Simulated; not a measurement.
# Timings for CH3AlFO: HF and r²SCAN

CH3AlFO (SMILES O[CH2][Al+][F]) has 7 atoms, and is taken here with a charge of +1 and with spin multiplicity 1. A run at the r²SCAN-D4/def2-SVP level (75 basis functions) needed 5.1 s, on 1 thread of an AMD EPYC (Zen 3).

Neighbour distances include: Al–F 1.62 Å, Al–C 2.13 Å, C–O 1.35 Å, O–H 0.97 Å. Single points, computed with an electronic-structure code. Hardware for each run: 1 thread of an AMD EPYC (Zen 3).

| Method | Basis | Energy (hartree) | Wall time | Notes |
| --- | --- | --- | --- | --- |
| r²SCAN-D4 | def2-SVP (75 functions) | −456.77810 | 5.1 s | no search from other starts |
| HF | STO-3G (27 functions) | −449.88664 | 0.62 s |  |

No ratio is drawn from the two times, since the runs differ in settings.

The r²SCAN-D4/def2-SVP run was launched with `dft run input.yaml --threads 1 --pin off --max-ram 2610MiB --events-out events.jsonl --progress --plain --runs-dir runs`.

Each time is the wall time of a single run on a shared host, where other jobs can slow it. The times of the program are those of a development build of December 2026. Unless noted, its times include a search for a lower state from other starts. The results hold for the settings shown, and need not be converged.
